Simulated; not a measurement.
# The cost of calculations on C3H7KO

C3H7KO has 12 atoms, and is taken here as neutral and with spin multiplicity 1. A run at the r²SCAN-D4/def2-SVP level (115 basis functions) took 3.3 s, on 2 threads of an Arm Neoverse V2.

Neighbour distances include: K–O 2.99 Å, K–C 3.03 to 3.05 Å, C–O 1.37 Å, C–C 1.32 to 1.50 Å. Single points, run with an electronic-structure code. Each run used 2 threads of an Arm Neoverse V2.

| Method | Basis | Energy (hartree) | Wall time | Notes |
| --- | --- | --- | --- | --- |
| r²SCAN-D4 | def2-SVP (115 functions) | −793.21560 | 3.3 s | no search from other starts |
| HF | STO-3G (40 functions) | −783.07223 | 0.18 s |  |

No cost ratio is given, since the runs differ in settings.

The r²SCAN-D4/def2-SVP run was launched with `dft run input.yaml --threads 2 --pin off --max-ram 4350MiB --events-out events.jsonl --progress --plain --runs-dir runs`.

Times are wall-clock times, each measured once on a shared host, where other jobs can slow it. The program was a development build of December 2026, and later builds may differ in speed. Unless noted, its times include a search for a lower state from other starts. Results belong to these settings; their convergence is not shown here.
